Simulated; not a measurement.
# The cost of calculations on P4

P4 has 4 atoms, and is taken here as neutral and with spin multiplicity 5, which need not be its ground state. A run at the CCSD(T)/def2-TZVPP level (168 basis functions) needed 63 s, on 4 threads of an Arm Neoverse V1, building on an earlier run. Every run below took under five minutes.

Neighbour distances: P–P 2.16 to 2.25 Å. Single points, computed with an electronic-structure code. Settings: unrestricted; no search from other starts; started from an earlier run. Hardware for each run: 4 threads of an Arm Neoverse V1.

| Method | Basis | Energy (hartree) | Correlation energy (hartree) | Wall time | Notes |
| --- | --- | --- | --- | --- | --- |
| LDA | def2-TZVP (148 functions) | −1360.34962 | – | 1.6 s |  |
| PBE-D4 | def2-TZVP (148 functions) | −1364.76469 | – | 1.8 s |  |
| r²SCAN-D4 | def2-TZVP (148 functions) | −1365.27723 | – | 6.0 s |  |
| HF | def2-TZVP (148 functions) | −1362.95140 | – | 3.8 s |  |
| CAM-B3LYP-D4 | def2-TZVP (148 functions) | −1365.38928 | – | 3.6 s |  |
| LC-ωPBE | def2-TZVP (148 functions) | −1364.92160 | – | 3.6 s |  |
| PBE0-D4 | def2-TZVP (148 functions) | −1364.86810 | – | 3.6 s |  |
| MP2 | def2-TZVP (148 functions) | −1363.43100 | −0.47959 | 3.7 s | 20 frozen orbitals |
| RPA@PBE | def2-TZVP (148 functions) | −1363.75953 | −0.87321 | 3.5 s | 20 frozen orbitals |
| CCSD(T) | def2-TZVPP (168 functions) | −1363.52604 | −0.57432 | 63 s | 20 frozen orbitals |

No ratio to PBE-D4/def2-TZVP is drawn for the higher levels, because of different settings or a start from an earlier run.

The CCSD(T)/def2-TZVPP run was launched with `dft run in.yaml --threads 4 --pin off --events-out ev --progress --plain --max-ram 3916MiB`.

Times are wall-clock times, each measured once on a host shared with other jobs, which makes it rough. The program was a development build of December 2026, and later builds may differ in speed. The results hold for the settings shown, and need not be converged.
